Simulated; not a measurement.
# Timings for CH4BN: PBE, CCSD(T) and more

CH4BN has 7 atoms, and is taken here as neutral and with spin multiplicity 1. A run at the CCSD(T)/def2-TZVPP level (149 basis functions) took 10 s, on 2 threads of an Arm Neoverse V1.

Neighbour distances: B–N 1.36 Å, B–C 1.39 Å, N–H 1.01 Å, C–H 1.08 Å. Single points, computed with an electronic-structure code. Settings: def2-TZVPP (149 functions). Each one ran with 2 threads of an Arm Neoverse V1.

| Method | Energy (hartree) | Correlation energy (hartree) | HOMO–LUMO gap (eV) | Wall time | Notes |
| --- | --- | --- | --- | --- | --- |
| PBE-D4 | −119.98955 | – | – | 1.0 s |  |
| r²SCAN-D4 | −120.07723 | – | – | 1.9 s |  |
| B3LYP-D4 | −120.16911 | – | – | 1.2 s |  |
| PBE0-D4 | −120.00235 | – | 6.40 | 1.2 s |  |
| ωB97M-V | −120.09573 | – | – | 4.0 s |  |
| CCSD(T) | −119.88402 | −0.51532 | – | 10 s | 3 frozen orbitals |

At the same numerical settings on the same kind of machine, r²SCAN-D4 took about 1.9 times as long as PBE-D4, ωB97M-V about 4.0 times and CCSD(T) about 10 times.

The CCSD(T) run was launched with `dft run in.yaml --threads 2 --pin off --events-out ev --progress --plain --max-ram 4352MiB`.

Each time is the wall time of a single run on a host shared with other jobs, which makes it rough. The program was a development build of December 2026, and later builds may differ in speed. Unless noted, its times include a search for a lower state from other starts. Results belong to these settings; their convergence is not shown here.
